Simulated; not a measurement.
# C4H5ClOS at 3 levels of theory: results, times and hardware

C4H5ClOS (SMILES CSC(Cl)=CC=O) has 12 atoms, and is taken here as neutral and with spin multiplicity 1. A run at the CCSD(T)/def2-SVP level (131 basis functions) finished in 19 s, on 4 threads of an Arm Neoverse V1. Every run below took under a minute.

Neighbour distances include: C–Cl 1.74 Å, C–S 1.76 to 1.82 Å, C–O 1.22 Å, C–C 1.37 to 1.46 Å. Single points, run with an electronic-structure code. Each run used 4 threads of an Arm Neoverse V1.

| Method | Basis | Energy (hartree) | Correlation energy (hartree) | Wall time | Notes |
| --- | --- | --- | --- | --- | --- |
| MP2 | def2-TZVPP (309 functions) | −1087.58852 | −1.24606 | 9.0 s | 15 frozen orbitals |
| CCSD(T) | def2-SVP (131 functions) | −1086.85765 | −1.07843 | 19 s | 15 frozen orbitals |

No cost ratio is given, since the runs differ in settings.

Another geometry was used too. Neighbour distances include: C–Cl 1.72 Å, C–S 1.75 to 1.82 Å, C–O 1.21 Å, C–C 1.35 to 1.45 Å. Single point, run with an electronic-structure code. Settings: def2-SVP (131 functions); no search from other starts. r²SCAN-D4 took 1.7 s on 4 threads of an Arm Neoverse V1. Result: energy −1088.39256 hartree.

The CCSD(T)/def2-SVP run was launched with `dft run input.yaml --threads 4 --pin off --max-ram 7830MiB --events-out events.jsonl --progress --plain --runs-dir runs`.

Each time is the wall time of a single run on a host shared with other jobs, which makes it rough. The times of the program are those of a development build of December 2026. Unless noted, its times include a search for a lower state from other starts. Results belong to these settings; their convergence is not shown here.
